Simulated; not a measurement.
Si2H3O: results and run times by method

Si2H3O has 6 atoms, and is taken here with a charge of +1 and with spin multiplicity 1. A run at the CCSD(T)/def2-TZVPP level (157 basis functions) needed 13 s, on 2 threads of an Intel Xeon Platinum 8259CL (Cascade Lake). Every run below took under a minute.

Neighbour distances: Si–Si 2.45 Å, Si–O 1.58 Å, Si–H 1.49 Å, O–H 0.96 Å. Single points, run with an electronic-structure code. Settings: def2-TZVPP (157 functions). Each one ran with 2 threads of an Intel Xeon Platinum 8259CL (Cascade Lake).

Method     Energy (hartree)  Correlation energy (hartree)  HOMO–LUMO gap (eV)  Wall time  Notes
PBE-D4     −655.36992        –                             –                   1.4 s
r²SCAN-D4  −655.64542        –                             –                   2.4 s
B3LYP-D4   −655.79288        –                             –                   2.0 s
PBE0-D4    −655.41554        –                             3.29                1.8 s
ωB97M-V    −655.67611        –                             –                   5.0 s
CCSD(T)    −654.71847        −0.48979                      –                   13 s       11 frozen orbitals

On like hardware and at like settings, r²SCAN-D4 took about 1.7 times as long as PBE-D4, ωB97M-V about 3.5 times and CCSD(T) about 8.9 times.

The CCSD(T) run was launched with:
    dft run in.yaml --threads 2 --pin off --events-out ev --progress --plain --max-ram 4352MiB

Each time is the wall time of a single run on a host shared with other jobs, which makes it rough. The program was a development build of December 2026, and later builds may differ in speed. Unless noted, its times include a search for a lower state from other starts. The results hold for the settings shown, and need not be converged.
